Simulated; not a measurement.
# The cost of calculations on C2H8BGa

C2H8BGa has 12 atoms, and is taken here as neutral and with spin multiplicity 1. A run at the r²SCAN-D4/def2-SVP level (114 basis functions) finished in 2.4 s, on 2 threads of an Arm Neoverse V2. Every run below took under ten seconds.

Neighbour distances: C–C 1.53 Å, B–C 1.66 Å, C–H 1.09 to 1.11 Å, B–H 1.18 to 1.27 Å. No bond of normal length joins C2H8B and Ga, which come within 2.30 Å. Single points, run with an electronic-structure code. Each run used 2 threads of an Arm Neoverse V2.

| Method | Basis | Energy (hartree) | Wall time | Notes |
| --- | --- | --- | --- | --- |
| r²SCAN-D4 | def2-SVP (114 functions) | −2030.29074 | 2.4 s | no search from other starts |
| HF | STO-3G (41 functions) | −2004.58959 | 0.84 s |  |

No ratio is drawn from the two times, since the runs differ in settings.

The r²SCAN-D4/def2-SVP run was launched with `dft run input.yaml --threads 2 --pin off --max-ram 4350MiB --events-out events.jsonl --progress --plain --runs-dir runs`.

Times are wall-clock times, each measured once on a shared host, where other jobs can slow it. The program was a development build of December 2026, and later builds may differ in speed. Unless noted, its times include a search for a lower state from other starts. The results hold for the settings shown, and need not be converged.
